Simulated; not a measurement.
# The cost of calculations on CH2Ru

CH2Ru has 4 atoms, and is taken here as neutral and with spin multiplicity 7, which need not be its ground state. A run at the CCSDT(Q)/def2-SVP level (55 basis functions) needed 30 s, on one NVIDIA H100 GPU and 2 threads of an AMD EPYC 7R13 (Zen 3).

Neighbour distances: Ru–C 1.89 Å, C–H 1.09 Å. Single points, computed with an electronic-structure code. Settings: def2-SVP (55 functions); unrestricted; core potential.

| Method | Energy (hartree) | Correlation energy (hartree) | Dipole (D) | Wall time | Hardware | Notes |
| --- | --- | --- | --- | --- | --- | --- |
| PBE | −133.89647 | – | – | 6.0 s | 1 thread, AMD EPYC 7R13 (Zen 3) |  |
| r²SCAN | −133.96018 | – | 1.45 | 12 s | 1 thread, AMD EPYC 7R13 (Zen 3) | also forces |
| HF | −132.98486 | – | – | 3.1 s | 1 thread, AMD EPYC 7R13 (Zen 3) |  |
| B3LYP | −133.96185 | – | – | 4.1 s | 1 thread, AMD EPYC 7R13 (Zen 3) |  |
| r²SCANh | −133.94091 | – | – | 7.0 s | 1 thread, AMD EPYC 7R13 (Zen 3) |  |
| ωB97M-V | −133.81016 | – | 1.55 | 17 s | 1 thread, AMD EPYC 7R13 (Zen 3) | also forces |
| B2PLYP | −133.67417 | – | – | 6.5 s | 1 thread, AMD EPYC 7R13 (Zen 3) | 5 frozen orbitals |
| RPA@PBE | −133.39835 | −0.45264 | – | 8.5 s | 1 thread, AMD EPYC 7R13 (Zen 3) | 5 frozen orbitals |
| CCSDT(Q) | −133.26936 | −0.28449 | – | 30 s | 1 × NVIDIA H100 + 2 threads, AMD EPYC 7R13 (Zen 3) | 5 frozen orbitals |

No ratio to PBE is drawn for the higher levels, because of different hardware or settings or searches for a lower state. The T1 diagnostic reaches 0.047, so coupled cluster is less dependable here than usual.

The CCSDT(Q) run was launched with `dft run in.yaml --threads 2 --pin off --events-out ev --progress --plain --max-ram 24576MiB --backend cuda --devices 0, --max-vram 18GiB`.

Each time is the wall time of a single run on a host shared with other jobs, which makes it rough. Other jobs may have used the GPU too. The times of the program are those of a development build of December 2026. Unless noted, its times include a search for a lower state from other starts. The results hold for the settings shown, and need not be converged.
